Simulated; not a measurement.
# How long does CCSD(T) take for C4H9FGeO?

C4H9FGeO (SMILES FC[CH]1CC[O][GeH2]1) has 16 atoms, and is taken here as neutral and with spin multiplicity 1. A run at the CCSD(T)/def2-SVP level (161 basis functions) took 65 s, on 4 threads of an Arm Neoverse V2. Every run below took under five minutes.

Neighbour distances include: Ge–O 1.80 Å, Ge–C 1.97 Å, C–F 1.38 Å, C–O 1.41 Å. Single points, computed with an electronic-structure code. Each one ran with 4 threads of an Arm Neoverse V2.
- MP2 (def2-TZVPP, 360 functions; 15 frozen orbitals): 14 s; energy −2407.93868 hartree, correlation energy −1.42104 hartree
- CCSD(T) (def2-SVP, 161 functions; 15 frozen orbitals): 65 s; energy −2407.10493 hartree, correlation energy −1.24161 hartree

No ratio is drawn from the two times, since the runs differ in settings.

Another geometry was used too. Neighbour distances include: Ge–O 1.78 Å, Ge–C 2.01 Å, C–F 1.38 Å, C–O 1.41 Å. Single point, computed with an electronic-structure code. Settings: def2-SVP (161 functions); no search from other starts. r²SCAN-D4 took 2.5 s on 4 threads of an Arm Neoverse V2. Result: energy −2409.21789 hartree.

The CCSD(T)/def2-SVP run was launched with `dft run input.yaml --threads 4 --pin off --max-ram 7830MiB --events-out events.jsonl --progress --plain --runs-dir runs`.

Times are wall-clock times, each measured once on a host shared with other jobs, which makes it rough. The times of the program are those of a development build of December 2026. Unless noted, its times include a search for a lower state from other starts. The results hold for the settings shown, and need not be converged.
